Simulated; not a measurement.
# How long does CCSD(T) take for C2H11NOSi2?

C2H11NOSi2 (SMILES CO[SiH](C)N[SiH3]) has 17 atoms, and is taken here as neutral and with spin multiplicity 1. A run at the CCSD(T)/def2-SVP level (147 basis functions) took 66 s, on 2 threads of an Intel Xeon at 2.5 GHz (Skylake/Cascade Lake). Every run below took under five minutes.

Neighbour distances include: Si–O 1.67 Å, Si–N 1.75 Å, Si–C 1.87 Å, C–O 1.41 Å. Single points, computed with an electronic-structure code. Each run used 2 threads of an Intel Xeon at 2.5 GHz (Skylake/Cascade Lake).

| Method | Basis | Energy (hartree) | Correlation energy (hartree) | HOMO–LUMO gap (eV) | Dipole (D) | Wall time | Notes |
| --- | --- | --- | --- | --- | --- | --- | --- |
| PBE0 | def2-SVPD (219 functions) | −791.06689 | – | 7.70 | 0.64 | 22 s | also forces |
| MP2 | def2-TZVPP (362 functions) | −790.59009 | −1.05190 | – | – | 36 s | 14 frozen orbitals |
| CCSD(T) | def2-SVP (147 functions) | −790.01524 | −0.93941 | – | – | 66 s | 14 frozen orbitals |

No ratio to PBE0/def2-SVPD is drawn for MP2/def2-TZVPP or CCSD(T)/def2-SVP, since the runs differ in settings.

Another geometry was used too. Neighbour distances include: Si–O 1.63 Å, Si–N 1.73 to 1.74 Å, Si–C 1.89 Å, C–O 1.40 Å. Single point, computed with an electronic-structure code. Settings: def2-SVP (147 functions); no search from other starts. r²SCAN-D4 took 5.4 s on 2 threads of an Intel Xeon at 2.5 GHz (Skylake/Cascade Lake). Result: energy −791.35764 hartree, HOMO–LUMO gap 6.41 eV.

The CCSD(T)/def2-SVP run was launched with `dft run input.yaml --threads 2 --pin off --max-ram 5220MiB --events-out events.jsonl --progress --plain --runs-dir runs`.

Each time is the wall time of a single run on a shared host, where other jobs can slow it. The times of the program are those of a development build of December 2026. Unless noted, its times include a search for a lower state from other starts. The results hold for the settings shown, and need not be converged.
